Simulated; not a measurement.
C3H11BSi at 2 levels of theory: results, times and hardware

C3H11BSi has 16 atoms, and is taken here as neutral and with spin multiplicity 1. A run at the CCSD(T)/def2-SVP level (129 basis functions) took 7.2 s, on 2 threads of an Intel Xeon 6975P-C (Granite Rapids). Every run below took under ten seconds.

Neighbour distances include: Si–C 1.88 Å, B–Si 2.38 Å, C–C 1.53 to 1.54 Å, B–C 1.60 Å. Single points, run with an electronic-structure code. Hardware for each run: 2 threads of an Intel Xeon 6975P-C (Granite Rapids).

Method   Basis                       Energy (hartree)  Correlation energy (hartree)  Wall time  Notes
MP2      def2-TZVPP (320 functions)  −434.43076        −0.78427                      6.3 s      9 frozen orbitals
CCSD(T)  def2-SVP (129 functions)    −434.12976        −0.74032                      7.2 s      9 frozen orbitals

No ratio is drawn from the two times, since the runs differ in settings.

The CCSD(T)/def2-SVP run was launched with:
    dft run input.yaml --threads 2 --pin off --max-ram 5220MiB --events-out events.jsonl --progress --plain --runs-dir runs

Each time is the wall time of a single run on a shared host, where other jobs can slow it. The program was a development build of December 2026, and later builds may differ in speed. Unless noted, its times include a search for a lower state from other starts. Results belong to these settings; their convergence is not shown here.
